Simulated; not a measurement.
How long does PBE0 take for Sn3Si3?

Sn3Si3 has 6 atoms, and is taken here with a charge of −1 and with spin multiplicity 2. A run at the PBE0-D4/def2-TZVPD level (297 basis functions) took 53 s, on 4 threads of an Intel Xeon Platinum 8259CL (Cascade Lake).

Neighbour distances: Sn–Sn 3.30 Å, Sn–Si 2.68 to 2.96 Å, Si–Si 2.43 Å. Single points, computed with an electronic-structure code. Settings: def2-TZVPD (297 functions); unrestricted; no search from other starts; core potential. Each run used 4 threads of an Intel Xeon Platinum 8259CL (Cascade Lake).

Method     Energy (hartree)  Wall time  Notes
PBE-D4     −1511.17636       30 s       started from an earlier run
r²SCAN-D4  −1511.74749       82 s       started from an earlier run
PBE0-D4    −1511.25418       53 s

No ratio to PBE-D4 is drawn for r²SCAN-D4 or PBE0-D4, because of different settings or a start from an earlier run. The highest filled level lies above zero in at least one run, where the extra charge is then held only by the finite basis.

The PBE0-D4 run was launched with:
    dft run in.yaml --threads 4 --pin off --events-out ev --progress --plain --max-ram 4787MiB

Times are wall-clock times, each measured once on a shared host, where other jobs can slow it. The times of the program are those of a development build of December 2026. Results belong to these settings; their convergence is not shown here.
